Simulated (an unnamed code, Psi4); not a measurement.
# AlN2H5 at 11 levels of theory: results, times and hardware

AlN2H5 (SMILES [NH2][AlH][NH2]) has 8 atoms, and is taken here as neutral and with spin multiplicity 1. A run at the CCSD(T)/def2-QZVPP level (334 basis functions) took 8.8 min in the unnamed code, on 4 threads of an Intel Xeon Platinum 8259CL (Cascade Lake).

Neighbour distances: Al–N 1.77 Å, Al–H 1.58 Å, N–H 1.01 Å. The geometry need not be a minimum. Single points, run with the unnamed code.

| Method | Basis | Energy (hartree) | Correlation energy (hartree) | HOMO–LUMO gap (eV) | Wall time | Hardware | Notes |
| --- | --- | --- | --- | --- | --- | --- | --- |
| BLYP-D4 | def2-TZVPP (174 functions) | −355.04620 | – | – | 0.85 s | 4 threads, Arm Neoverse V1 |  |
| PBE-D4 | def2-TZVPP (174 functions) | −354.79715 | – | – | 0.90 s | 4 threads, Arm Neoverse V1 |  |
| B97M-V | def2-TZVPP (174 functions) | −354.99804 | – | – | 3.5 s | 4 threads, Arm Neoverse V1 |  |
| r²SCAN-D4 | def2-TZVPP (174 functions) | −354.98376 | – | – | 2.1 s | 4 threads, Arm Neoverse V1 |  |
| B3LYP-D4 | def2-TZVPP (174 functions) | −355.11048 | – | – | 1.1 s | 4 threads, Arm Neoverse V1 |  |
| PBE0-D4 | def2-TZVPP (174 functions) | −354.82857 | – | 7.41 | 1.1 s | 4 threads, Arm Neoverse V1 |  |
| ωB97M-V | def2-TZVPP (174 functions) | −355.00730 | – | – | 3.6 s | 4 threads, Arm Neoverse V1 |  |
| B2PLYP | def2-TZVPP (174 functions) | −354.87034 | – | – | 1.8 s | 4 threads, Arm Neoverse V1 | 7 frozen orbitals |
| MP2 | def2-QZVPP (334 functions) | −354.43101 | −0.55431 | – | 6.0 s | 4 threads, Arm Neoverse V1 | 7 frozen orbitals |
| RPA@PBE | def2-TZVPP (174 functions) | −354.68235 | −0.85155 | – | 2.7 s | 4 threads, Arm Neoverse V1 | 7 frozen orbitals |
| CCSD(T) | def2-TZVPP (174 functions) | −354.42405 | −0.56104 | – | 12 s | 4 threads, Arm Neoverse V1 | 7 frozen orbitals |
| CCSD(T) | def2-QZVPP (334 functions) | −354.47164 | −0.59493 | – | 8.8 min | 4 threads, Intel Xeon Platinum 8259CL (Cascade Lake) | 7 frozen orbitals |

On like hardware and at like settings, B2PLYP/def2-TZVPP took about 0.50 times as long as B97M-V/def2-TZVPP, RPA@PBE/def2-TZVPP about 0.76 times and CCSD(T)/def2-TZVPP about 3.4 times. A ratio under one can come from fewer iterations or a quieter host. No ratio to B97M-V/def2-TZVPP is drawn for MP2/def2-QZVPP or CCSD(T)/def2-QZVPP, since the runs differ in hardware or settings. MP2/def2-QZVPP gives 93 % of the correlation energy of CCSD(T)/def2-QZVPP.

Neighbour distances: Al–N 1.77 Å, Al–H 1.58 Å, N–H 1.01 Å. Single points, computed with Psi4 1.11. Settings: density fitting. Each run used 2 threads of an AMD EPYC 7R43 (Zen 3).

| Method | Basis | Energy (hartree) | Correlation energy (hartree) | HOMO–LUMO gap (eV) | Dipole (D) | Notes |
| --- | --- | --- | --- | --- | --- | --- |
| PBE-D4 | def2-TZVPP (174 functions) | −354.79722 | – | 5.22 | 1.29 |  |
| r²SCAN-D4 | def2-TZVPP (174 functions) | −354.98381 | – | 5.96 | 1.29 |  |
| ωB97M-V | def2-TZVPP (174 functions) | −355.00722 | – | 11.27 | 1.23 |  |
| MP2 | def2-QZVPP (334 functions) | −354.43080 | −0.55415 | – | – | 7 frozen orbitals; density fitting for correlation |
| CCSD(T) | def2-TZVPP (174 functions) | −354.42441 | −0.56145 | – | – | 7 frozen orbitals; density fitting for correlation |

No ratio to PBE-D4/def2-TZVPP is drawn for the higher levels, since the runs differ in settings.

The CCSD(T)/def2-QZVPP run was launched with `dft run in.yaml --threads 4 --pin off --events-out ev --progress --plain --max-ram 10444MiB`.

Each time is the wall time of a single run on a shared host, where other jobs can slow it. The times of the unnamed code are those of a development build of December 2026. Unless noted, its times include a search for a lower state from other starts. Results belong to these settings; their convergence is not shown here.
